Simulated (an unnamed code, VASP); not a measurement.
# W at 5 levels of theory: results, times and hardware

The system is a crystal of composition W. A run at the HSE06 level (1 atom, 7×7×7 k mesh) finished in the unnamed code, on 4 threads of an Arm Neoverse V1.

Starting cell: 4 atoms, space group P6_3/mmc, edges of 2.819, 2.819 and 9.208 Å, angles of 90°, 90° and 120°, 15.85 Å³ per atom. Relaxations of cell and atoms, computed with VASP 6.6.1. Settings: plane waves to 600 eV with PAW (W_sv); a 13×13×4 k mesh; no spin polarisation.
- LDA: 7.3 min with 1 MPI rank on an Intel Xeon 6975P-C (Granite Rapids); relaxed volume 15.81 Å³/atom, no gap
- revPBE: 6.1 min with 1 MPI rank on an Intel Xeon 6975P-C (Granite Rapids); relaxed volume 16.68 Å³/atom, no gap
- r²SCAN: 79 min with 1 MPI rank on an AMD EPYC (Zen 5); relaxed volume 16.33 Å³/atom, no gap

No ratio to LDA is drawn for r²SCAN, since the runs differ in hardware and settings. The cell relaxes to 16.33 Å³ per atom with r²SCAN, against 15.81 with LDA. The time of r²SCAN includes a first step with PBE, which took 87 s. A busy host probably lengthened the run of LDA.

Another cell: 1 atom, space group Fm-3m, edges of 2.855 Å, angles of 60°, 16.45 Å³ per atom. Single points, computed with the unnamed code. Settings: plane waves to 420 eV with PAW (another set); a 7×7×7 k mesh; no spin polarisation. Each one ran with 4 threads of an Arm Neoverse V1.
- PBE: no gap
- HSE06 (also fields on a grid): no gap

The HSE06 run was launched with `dft run input.yaml --threads 4 --pin off --max-ram 8192MiB --backend cpu --events-out ev --progress --plain --runs-dir out`.

Times are wall-clock times, each measured once on a shared host, where other jobs can slow it. The results hold for the settings shown, and need not be converged.
